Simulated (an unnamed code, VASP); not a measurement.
# CdAsP at 6 levels of theory: results, times and hardware

The system is a crystal of composition CdAsP. A run at the HSE06 level (6 atoms, 4×4×4 k mesh) finished in 2.3 min in the unnamed code, on 4 threads of an Arm Neoverse V2.

Cell: 6 atoms, space group I2_12_12_1, edges of 6.042 Å, angles of 135.3°, 101.7° and 95°, 23.87 Å³ per atom. Single points with forces and stress, computed with the unnamed code. Settings: no spin polarisation.
- PBE (plane waves to 420 eV with PAW; 4×4×4 mesh; also fields on a grid): 15 s on 4 threads of an Intel Xeon at 2.5 GHz (Skylake/Cascade Lake); gap 0.48 eV, pressure 1.7 GPa, largest force 0.218 eV/Å
- r²SCAN (plane waves to 500 eV with PAW; 6×6×6 mesh; also bands on a path): 17 s on 4 threads of an Arm Neoverse V2; gap 0.82 eV, pressure 0.0 GPa, largest force 0.003 eV/Å
- HF (plane waves to 420 eV with PAW; 4×4×4 mesh; also bands on a path): 2.9 min on 4 threads of an Arm Neoverse V2; gap 6.71 eV, pressure 4.4 GPa, largest force 0.447 eV/Å
- HSE06 (plane waves to 420 eV with PAW; 4×4×4 mesh; also bands on a path): 2.3 min on 4 threads of an Arm Neoverse V2; gap 1.14 eV, pressure −0.1 GPa, largest force 0.107 eV/Å
- PBE0 (plane waves to 420 eV with PAW; 4×4×4 mesh; also bands on a path): 2.3 min on 4 threads of an Arm Neoverse V2; gap 1.77 eV, pressure −0.3 GPa, largest force 0.122 eV/Å

At the same numerical settings on the same kind of machine, PBE0 took about 0.81 times as long as HF. A ratio under one can come from fewer iterations or a quieter host. The gap is 0.66 eV wider with HSE06 than with PBE.

Starting cell: 6 atoms, space group I2_12_12_1, edges of 5.969 Å, angles of 135.2°, 101.8° and 95°, 23.04 Å³ per atom. Relaxation of cell and atoms, computed with VASP 6.6.1. Settings: plane waves to 550 eV with PAW (As, Cd, P); a 6×6×6 k mesh; no spin polarisation; r²SCAN+rVV10 with 1 MPI rank on an Intel Xeon (Emerald Rapids). Result: relaxed volume 23.52 Å³/atom, gap 0.81 eV.

r²SCAN+rVV10 includes a first relaxation with PBE.

The HSE06 run was launched with `dft run input.yaml --threads 4 --pin off --max-ram 5529MiB --backend cpu --events-out ev --progress --plain --runs-dir out`.

Times are wall-clock times, each measured once on a host shared with other jobs, which makes it rough. The unnamed code was a development build of December 2026, and later builds may differ in speed. Gaps are read on the k mesh, which can miss the band edges. The results hold for the settings shown, and need not be converged.
